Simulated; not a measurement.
# C5H6S3: results and run times by method

C5H6S3 (SMILES CSc1csc(S)c1) has 14 atoms, and is taken here as neutral and with spin multiplicity 1. A run at the CCSD(T)/def2-SVP level (154 basis functions) needed 41 s, on 4 threads of an Arm Neoverse V1. Every run below took under a minute.

Neighbour distances: C–S 1.72 to 1.82 Å, C–C 1.38 to 1.43 Å, S–H 1.36 Å, C–H 1.09 to 1.10 Å. Single points, run with an electronic-structure code. Hardware for each run: 4 threads of an Arm Neoverse V1.

| Method | Basis | Energy (hartree) | Correlation energy (hartree) | Wall time | Notes |
| --- | --- | --- | --- | --- | --- |
| MP2 | def2-TZVPP (365 functions) | −1386.83830 | −1.33618 | 16 s | 20 frozen orbitals |
| CCSD(T) | def2-SVP (154 functions) | −1386.04239 | −1.17425 | 41 s | 20 frozen orbitals |

No cost ratio is given, since the runs differ in settings.

Another geometry was used too. Neighbour distances: C–S 1.72 to 1.82 Å, C–C 1.36 to 1.42 Å, S–H 1.33 Å, C–H 1.07 to 1.09 Å. Single point, run with an electronic-structure code. Settings: def2-SVP (154 functions); no search from other starts. r²SCAN-D4 took 2.7 s on 4 threads of an Arm Neoverse V1. Result: energy −1387.99132 hartree.

The CCSD(T)/def2-SVP run was launched with `dft run input.yaml --threads 4 --pin off --max-ram 7830MiB --events-out events.jsonl --progress --plain --runs-dir runs`.

Each time is the wall time of a single run on a host shared with other jobs, which makes it rough. The times of the program are those of a development build of December 2026. Unless noted, its times include a search for a lower state from other starts. The results hold for the settings shown, and need not be converged.
